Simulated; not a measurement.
# C4H3Cl2F: results and run times by method

C4H3Cl2F (SMILES FC(Cl)C#CCCl) has 10 atoms, and is taken here as neutral and with spin multiplicity 3, which need not be its ground state. A run at the PBE0/def2-SVPD level (181 basis functions) finished in 37 s, on 2 threads of an Intel Xeon at 2.7 GHz. Every run below took under a minute.

Neighbour distances: C–Cl 1.81 to 1.82 Å, C–F 1.36 Å, C–C 1.21 to 1.46 Å, C–H 1.10 Å. Single point, run with an electronic-structure code. Settings: def2-SVPD (181 functions); unrestricted. PBE0 took 37 s on 2 threads of an Intel Xeon at 2.7 GHz. Result: energy −1173.18319 hartree.

Another geometry was used too. Neighbour distances: C–Cl 1.80 Å, C–F 1.36 Å, C–C 1.20 to 1.44 Å, C–H 1.09 to 1.10 Å. Single point, computed with an electronic-structure code. Settings: def2-SVP (121 functions); unrestricted; no search from other starts. r²SCAN-D4 took 7.5 s on 2 threads of an Intel Xeon at 2.7 GHz. Result: energy −1173.53915 hartree.

The PBE0/def2-SVPD run was launched with `dft run input.yaml --threads 2 --pin off --max-ram 4350MiB --events-out events.jsonl --progress --plain --runs-dir runs`.

Times are wall-clock times, each measured once on a shared host, where other jobs can slow it. The program was a development build of December 2026, and later builds may differ in speed. Unless noted, its times include a search for a lower state from other starts. The results hold for the settings shown, and need not be converged.
